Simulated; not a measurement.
How long does CCSD(T) take for C5H11Si?

C5H11Si has 17 atoms, and is taken here as neutral and with spin multiplicity 2. A run at the CCSD(T)/def2-SVP level (143 basis functions) took 56 s, on 8 threads of an Arm Neoverse V2.

Neighbour distances: Si–C 1.88 to 1.90 Å, C–C 1.31 Å, C–H 1.09 to 1.10 Å. Single points, computed with an electronic-structure code. Settings: def2-SVP (143 functions); unrestricted. Each one ran with 8 threads of an Arm Neoverse V2.

Method   Energy (hartree)  Correlation energy (hartree)  Wall time  Notes
PBE      −485.90898        –                             1.6 s
SVWN5    −483.30219        –                             0.87 s
r²SCAN   −486.19585        –                             3.9 s
HF       −484.40152        –                             1.2 s
B3LYP    −486.37005        –                             2.2 s
PBE0-D4  −485.99266        –                             2.3 s
ωB97M-V  −486.19992        –                             7.5 s
B2PLYP   −485.97460        –                             2.8 s      10 frozen orbitals
MP2      −485.16121        −0.75969                      1.4 s      10 frozen orbitals
RPA@PBE  −485.67990        −1.32982                      2.7 s      10 frozen orbitals
CCSD(T)  −485.27898        −0.87746                      56 s       10 frozen orbitals

No ratio to PBE is drawn for the higher levels, because of different settings or searches for a lower state. ⟨S²⟩ of the unrestricted determinant reaches 0.95, against 0.75 for a pure spin state. MP2 gives 87 % of the correlation energy of CCSD(T).

The CCSD(T) run was launched with:
    dft run job.yaml --threads 8 --pin off --max-ram 17400MiB --events-out events.jsonl --progress --plain --runs-dir runs

Each time is the wall time of a single run on a host shared with other jobs, which makes it rough. The times of the program are those of a development build of December 2026. Unless noted, its times include a search for a lower state from other starts. The results hold for the settings shown, and need not be converged.
